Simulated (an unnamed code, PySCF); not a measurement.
# GaBH3SCl at 13 levels of theory: results, times and hardware

GaBH3SCl (SMILES B[S][GaH][Cl]) has 7 atoms, and is taken here as neutral and with spin multiplicity 1. A run at the CCSD(T)/def2-TZVPP level (205 basis functions) needed 2.0 min in the unnamed code, on 2 threads of an Arm Neoverse V1.

Neighbour distances include: Ga–Cl 2.14 Å, Ga–S 2.21 Å, B–S 1.78 Å, Ga–H 1.55 Å. Single points, computed with the unnamed code. Hardware for each run: 2 threads of an Arm Neoverse V1.

| Method | Basis | Energy (hartree) | Correlation energy (hartree) | HOMO–LUMO gap (eV) | Dipole (D) | Wall time | Notes |
| --- | --- | --- | --- | --- | --- | --- | --- |
| LDA | def2-TZVPP (205 functions) | −2803.83527 | – | 4.19 | – | 1.8 s |  |
| revPBE-D4 | def2-TZVPP (205 functions) | −2809.73914 | – | 4.44 | – | 3.3 s |  |
| B97M-V | def2-TZVPP (205 functions) | −2809.45453 | – | 4.94 | – | 16 s |  |
| r²SCAN-D4 | def2-TZVPP (205 functions) | −2809.94604 | – | 4.93 | 1.50 | 8.0 s | also forces |
| HSE06-D4 | def2-TZVPP (205 functions) | −2809.43604 | – | 5.70 | – | 6.0 s |  |
| LC-ωPBE | def2-TZVPP (205 functions) | −2809.51383 | – | 11.23 | – | 4.3 s |  |
| PBE0-D4 | def2-TZVPP (205 functions) | −2809.45390 | – | 6.47 | – | 5.5 s |  |
| B2PLYP | def2-TZVPP (205 functions) | −2809.38072 | – | – | – | 8.0 s | 20 frozen orbitals |
| MP2 | def2-QZVPP (376 functions) | −2807.89043 | −0.97445 | – | – | 29 s | 20 frozen orbitals |
| RPA@PBE | def2-TZVPP (205 functions) | −2807.92832 | −1.14423 | – | – | 6.5 s | 20 frozen orbitals |
| CCSD(T) | def2-TZVPP (205 functions) | −2807.61003 | −0.75902 | – | – | 2.0 min | 20 frozen orbitals |

On like hardware and at like settings, B2PLYP/def2-TZVPP took about 4.5 times as long as LDA/def2-TZVPP, RPA@PBE/def2-TZVPP about 3.6 times and CCSD(T)/def2-TZVPP about 66 times. No ratio to LDA/def2-TZVPP is drawn for r²SCAN-D4/def2-TZVPP or MP2/def2-QZVPP, since the runs differ in settings.

Another geometry was used too. Neighbour distances include: Ga–Cl 2.08 Å, Ga–S 2.26 Å, B–S 1.76 Å, Ga–H 1.58 Å. Single points, run with PySCF 2.14.0. Each one ran with 1 thread of an Intel Xeon at 2.5 GHz (Skylake/Cascade Lake).

| Method | Basis | Energy (hartree) | Correlation energy (hartree) | HOMO–LUMO gap (eV) | Dipole (D) | Notes |
| --- | --- | --- | --- | --- | --- | --- |
| HF | def2-SVP (97 functions) | −2806.27606 | – | 12.19 | 1.45 | also forces |
| PBE0 | def2-SVP (97 functions) | −2808.87354 | – | 6.34 | 1.09 | also forces |
| B2PLYP | 6-311G** (132 functions) | −2809.29020 | – | – | – | 20 frozen orbitals |
| CCSD(T) | aug-cc-pVDZ (140 functions) | −2807.31693 | −0.52330 | – | – | 20 frozen orbitals |

The CCSD(T)/def2-TZVPP run was launched with `dft run in.yaml --threads 2 --pin off --events-out ev --progress --plain --max-ram 4352MiB`.

Times are wall-clock times, each measured once on a host shared with other jobs, which makes it rough. The unnamed code was a development build of December 2026, and later builds may differ in speed. Unless noted, its times include a search for a lower state from other starts. Results belong to these settings; their convergence is not shown here.
